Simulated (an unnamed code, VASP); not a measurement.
# How long does HSE06 take for BSi16O32?

The system is a supercell of composition BSi16O32 with a charge of +3 per cell. A run at the HSE06 level (49 atoms, 1×1×1 k mesh) took 21 s in the unnamed code, on 8 threads of an Arm Neoverse V2, building on an earlier run.

Cell: 49 atoms, edges of 10.098 Å, angles of 119.6°, 119.6° and 90.7°, 14.95 Å³ per atom. Single points with forces, run with the unnamed code. Settings: a 1×1×1 k mesh; no spin polarisation. Each one ran with 8 threads of an Arm Neoverse V2.
- PBE (plane waves to 420 eV with PAW (an earlier set); started from an earlier run): 1.5 s; gap 3.97 eV, largest force 0.023 eV/Å
- r²SCAN (plane waves to 500 eV with PAW (an earlier set)): 6.3 s; gap 4.65 eV, largest force 0.377 eV/Å
- HSE06 (plane waves to 420 eV with PAW (an earlier set); started from an earlier run; also populations and analysis of states): 21 s; gap 5.80 eV, largest force 0.453 eV/Å

No ratio to PBE is drawn for r²SCAN or HSE06, since the runs differ in settings. From PBE to HSE06 the gap goes from 3.97 to 5.80 eV.

The cell is the same as above. Single points with forces, stress and fields on a grid, computed with VASP 6.6.1. Settings: a 1×1×1 k mesh; no spin polarisation.
- PBE (plane waves to 520 eV with PAW (B, O, Si)): largest force 0.083 eV/Å
- r²SCAN (plane waves to 580 eV with PAW (B, O, Si)): largest force 0.396 eV/Å
- HSE06 (plane waves to 520 eV with PAW (B, O, Si); PRECFOCK = Fast): largest force 0.482 eV/Å

The HSE06 (unnamed code) run was launched with `dft run input.yaml --threads 8 --pin off --max-ram 18841MiB --backend cpu --events-out ev --progress --plain --runs-dir out`.

Times are wall-clock times, each measured once on a shared host, where other jobs can slow it. The unnamed code was a development build of December 2026, and later builds may differ in speed. Gaps lie between the cell's highest filled and lowest empty level on the k mesh. The 1×1×1 mesh is coarse, and a denser one would cost more. Results belong to these settings; their convergence is not shown here.
